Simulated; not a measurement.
# What HF and B3LYP cost for GeH2BrF3

GeH2BrF3 has 7 atoms, and is taken here as neutral and with spin multiplicity 1. A geometry optimisation at the B3LYP/def2-SVP level (116 basis functions) finished in 21 s, on 4 threads of an Arm Neoverse V1. Every run below took under a minute.

Neighbour distances at the start: Ge–F 1.71 to 1.72 Å, Br–H 1.50 Å, Ge–H 1.51 Å. No bond of normal length joins GeHF3 and HBr, which come within 2.12 Å. Geometry optimisation, computed with an electronic-structure code. Settings: def2-SVP (116 functions). B3LYP took 21 s on 4 threads of an Arm Neoverse V1. Result: energy −4951.25807 hartree, dipole 1.78 D.

Neighbour distances at the start: Ge–F 1.69 to 1.70 Å, Br–H 1.49 Å, Ge–H 1.53 Å. No bond of normal length joins GeHF3 and HBr, which come within 1.87 Å. Geometry optimisation, computed with an electronic-structure code. Settings: def2-SVP (116 functions). HF took 22 s on 2 threads of an Intel Xeon 6975P-C (Granite Rapids). Result: energy −4946.55411 hartree, dipole 4.03 D.

The B3LYP run was launched with `dft run input.yaml --threads 4 --pin off --max-ram 5120MiB --backend cpu --events-out ev --progress --plain --runs-dir out`.

Each time is the wall time of a single run on a shared host, where other jobs can slow it. The times of the program are those of a development build of December 2026. Unless noted, its times include a search for a lower state from other starts. Results belong to these settings; their convergence is not shown here.
